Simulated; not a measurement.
# What HF and r²SCAN cost for Sn2H4O

Sn2H4O has 7 atoms, and is taken here as neutral and with spin multiplicity 1. A run at the r²SCAN-D4/def2-SVP level (86 basis functions) took 1.3 s, on 2 threads of an Arm Neoverse V2. Every run below took under ten seconds.

Neighbour distances: Sn–Sn 2.92 Å, Sn–O 2.51 Å, Sn–H 1.83 to 1.84 Å, O–H 0.96 Å. Single points, computed with an electronic-structure code. Hardware for each run: 2 threads of an Arm Neoverse V2.
- r²SCAN-D4 (def2-SVP, 86 functions; no search from other starts; core potential): 1.3 s; energy −506.26095 hartree
- HF (STO-3G, 63 functions): 0.88 s; energy −12002.64171 hartree

No ratio is drawn from the two times, since the runs differ in settings.

The r²SCAN-D4/def2-SVP run was launched with `dft run input.yaml --threads 2 --pin off --max-ram 4350MiB --events-out events.jsonl --progress --plain --runs-dir runs`.

Times are wall-clock times, each measured once on a shared host, where other jobs can slow it. The times of the program are those of a development build of December 2026. Unless noted, its times include a search for a lower state from other starts. Results belong to these settings; their convergence is not shown here.
